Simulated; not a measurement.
# The cost of calculations on ScSi

ScSi has 2 atoms, and is taken here as neutral and with spin multiplicity 2. A run at the RPA@PBE/def2-TZVPP level (106 basis functions) took 8.0 s, on one NVIDIA H100 GPU and 2 threads of an AMD EPYC 7R13 (Zen 3). Every run below took under a minute.

Neighbour distances: Sc–Si 2.49 Å. Single points, computed with an electronic-structure code. Settings: def2-TZVPP (106 functions); unrestricted.

| Method | Energy (hartree) | Correlation energy (hartree) | Dipole (D) | Wall time | Hardware | Notes |
| --- | --- | --- | --- | --- | --- | --- |
| PBE | −1049.69699 | – | – | 6.0 s | 1 × NVIDIA H100 + 2 threads, AMD EPYC 7R13 (Zen 3) |  |
| r²SCAN | −1049.99503 | – | 3.89 | 19 s | 1 × NVIDIA H100 + 2 threads, AMD EPYC 7R13 (Zen 3) | also forces |
| HF | −1048.61727 | – | – | 47 s | 1 thread, AMD EPYC 7R13 (Zen 3) |  |
| B3LYP | −1050.09330 | – | – | 8.0 s | 1 × NVIDIA H100 + 2 threads, AMD EPYC 7R13 (Zen 3) |  |
| r²SCANh | −1049.98706 | – | – | 16 s | 1 × NVIDIA H100 + 2 threads, AMD EPYC 7R13 (Zen 3) |  |
| ωB97M-V | −1049.98071 | – | 4.13 | 34 s | 1 × NVIDIA H100 + 2 threads, AMD EPYC 7R13 (Zen 3) | also forces |
| B2PLYP | −1049.69780 | – | – | 12 s | 1 × NVIDIA H100 + 2 threads, AMD EPYC 7R13 (Zen 3) | 14 frozen orbitals |
| RPA@PBE | −1048.84955 | −0.34625 | – | 8.0 s | 1 × NVIDIA H100 + 2 threads, AMD EPYC 7R13 (Zen 3) | 14 frozen orbitals |

No ratio to PBE is drawn for the higher levels, because of different settings or searches for a lower state. ⟨S²⟩ of the unrestricted determinant reaches 2.64, against 0.75 for a pure spin state.

The RPA@PBE run was launched with `dft run in.yaml --threads 2 --pin off --events-out ev --progress --plain --max-ram 16896MiB --backend cuda --devices 0, --max-vram 18GiB`.

Times are wall-clock times, each measured once on a shared host, where other jobs can slow it. Other jobs may have used the GPU too. The program was a development build of December 2026, and later builds may differ in speed. Unless noted, its times include a search for a lower state from other starts. Results belong to these settings; their convergence is not shown here.
